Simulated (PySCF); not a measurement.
# The cost of calculations on Si3H6F4

Si3H6F4 has 13 atoms, and is taken here as neutral and with spin multiplicity 1. A run at the CCSD(T)/def2-SVP level (140 basis functions) needed 2.1 min in PySCF, on 8 threads of an Arm Neoverse V1. Every run below took under five minutes.

Neighbour distances: Si–Si 2.35 to 2.58 Å, Si–F 1.58 to 1.88 Å, Si–H 1.48 to 1.49 Å. No bond of normal length joins Si3H5F4 and H, which come within 1.17 Å. The geometry comes from a search for a transition state. Single points, computed with PySCF 2.14.0. Settings: density fitting. Hardware for each run: 8 threads of an Arm Neoverse V1.

| Method | Basis | Energy (hartree) | Correlation energy (hartree) | HOMO–LUMO gap (eV) | Dipole (D) | Wall time | Notes |
| --- | --- | --- | --- | --- | --- | --- | --- |
| PBE-D4 | def2-TZVPP (334 functions) | −1271.00236 | – | 5.09 | 3.28 | 21 s |  |
| SVWN5 | def2-TZVPP (334 functions) | −1265.81514 | – | 5.02 | 3.47 | 16 s |  |
| r²SCAN-D4 | def2-TZVPP (334 functions) | −1271.59154 | – | 5.55 | 3.36 | 44 s |  |
| B3LYP-D4 | def2-TZVPP (334 functions) | −1271.90434 | – | 6.70 | 3.51 | 19 s |  |
| PBE0-D4 | def2-TZVPP (334 functions) | −1271.08244 | – | 7.08 | 3.52 | 19 s |  |
| ωB97M-V | def2-TZVPP (334 functions) | −1271.65116 | – | 10.95 | 3.45 | 69 s |  |
| PBE-QIDH | def2-TZVPP (334 functions) | −1270.77396 | – | – | – | 23 s | 19 frozen orbitals |
| MP2 | def2-TZVPP (334 functions) | −1269.79694 | −1.40967 | – | – | 8.4 s | 19 frozen orbitals |
| CCSD(T) | def2-SVP (140 functions) | −1268.68557 | −1.14727 | – | – | 2.1 min | 19 frozen orbitals |

On like hardware and at like settings, r²SCAN-D4/def2-TZVPP took about 2.1 times as long as PBE-D4/def2-TZVPP, ωB97M-V/def2-TZVPP about 3.2 times and MP2/def2-TZVPP about 0.39 times. A ratio under one can come from fewer iterations or a quieter host. No ratio to PBE-D4/def2-TZVPP is drawn for PBE-QIDH/def2-TZVPP or CCSD(T)/def2-SVP, because of different settings or possibly different loads on the hosts.

The CCSD(T)/def2-SVP run was launched with `python input.py`.

Each time is the wall time of a single run on a shared host, where other jobs can slow it. The results hold for the settings shown, and need not be converged.
